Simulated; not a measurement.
# What PBE and r²SCAN cost for AgCd

The system is a crystal of composition AgCd. A relaxation of cell and atoms at the r²SCAN level (2 atoms, 6×6×6 k mesh) needed 9.5 s, on 1 thread of an Arm Neoverse V1. Every run below took under ten seconds.

Starting cell: 2 atoms, space group Fm-3m, edges of 3.779 Å, angles of 60°, 19.07 Å³ per atom. Relaxations of cell and atoms, run with an electronic-structure code. Settings: a 6×6×6 k mesh; no spin polarisation.
- PBE (plane waves to 420 eV with PAW): 7.4 s on 1 thread of an AMD EPYC 7R43 (Zen 3); relaxed volume 23.26 Å³/atom, no gap
- r²SCAN (plane waves to 500 eV with PAW): 9.5 s on 1 thread of an Arm Neoverse V1; relaxed volume 22.00 Å³/atom, no gap

No cost ratio is given, since the runs differ in hardware and settings.

The r²SCAN run was launched with `dft run input.yaml --threads 1 --pin off --max-ram 2560MiB --backend cpu --events-out ev --progress --plain --runs-dir out`.

Times are wall-clock times, each measured once on a host shared with other jobs, which makes it rough. The program was a development build of December 2026, and later builds may differ in speed. The results hold for the settings shown, and need not be converged.
